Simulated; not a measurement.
# The cost of calculations on C2H3Au

C2H3Au has 6 atoms, and is taken here as neutral and with spin multiplicity 1. A run at the CCSD(T)/def2-TZVPP level (160 basis functions) took 1.8 min, on 1 thread of an Arm Neoverse V1. Every run below took under five minutes.

Neighbour distances: Au–C 1.93 Å, C–C 1.30 Å, Au–H 1.62 Å, C–H 1.10 Å. Single point, computed with an electronic-structure code. Settings: def2-TZVPP (160 functions); core potential. CCSD(T) (2 frozen orbitals) took 1.8 min on 1 thread of an Arm Neoverse V1. Result: energy −213.16480 hartree, correlation energy −0.97463 hartree.

Another geometry was used too. Neighbour distances: Au–C 1.91 Å, C–C 1.29 Å, Au–H 1.46 Å, C–H 1.08 Å. Single point, run with an electronic-structure code. Settings: def2-SVP (75 functions); no search from other starts; core potential. r²SCAN-D4 took 2.0 s on 1 thread of an Arm Neoverse V1. Result: energy −213.58998 hartree.

The CCSD(T)/def2-TZVPP run was launched with `dft run input.yaml --threads 1 --pin off --max-ram 2610MiB --events-out events.jsonl --progress --plain --runs-dir runs`.

Times are wall-clock times, each measured once on a host shared with other jobs, which makes it rough. The times of the program are those of a development build of December 2026. Unless noted, its times include a search for a lower state from other starts. Results belong to these settings; their convergence is not shown here.
